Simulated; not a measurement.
# The cost of calculations on CdPb3Te4

The system is a crystal of composition CdPb3Te4. A relaxation of cell and atoms at the r²SCAN+rVV10 level (8 atoms, 6×6×4 k mesh) finished in 5.9 min, on 4 threads of an Intel Xeon Platinum 8259CL (Cascade Lake). Every run below took under ten minutes.

Starting cell: 8 atoms, space group C2/m, edges of 4.602, 7.972 and 7.972 Å, angles of 99.6°, 90° and 106.8°, 34.47 Å³ per atom. Relaxations of cell and atoms, computed with an electronic-structure code. Settings: no spin polarisation. Each run used 4 threads of an Intel Xeon Platinum 8259CL (Cascade Lake).

| Method | Basis | k mesh | Relaxed volume (Å³/atom) | Gap (eV) | Wall time | Notes |
| --- | --- | --- | --- | --- | --- | --- |
| PBE | PAW, 420 eV | 8×8×6 | 33.68 | 0.46 | 3.8 min |  |
| PBEsol-D3(BJ) | PAW, 420 eV | 8×8×6 | 30.37 | 0.20 | 4.8 min | also fields on a grid |
| r²SCAN+rVV10 | PAW, 500 eV | 6×6×4 | 32.45 | 0.61 | 5.9 min | also fields on a grid |

No ratio to PBE is drawn for r²SCAN+rVV10, since the runs differ in settings.

The r²SCAN+rVV10 run was launched with `dft run input.yaml --threads 4 --pin off --max-ram 10240MiB --backend cpu --events-out ev --progress --plain --runs-dir out`.

Each time is the wall time of a single run on a host shared with other jobs, which makes it rough. The program was a development build of December 2026, and later builds may differ in speed. Gaps are read on the k mesh, which can miss the band edges. The results hold for the settings shown, and need not be converged.
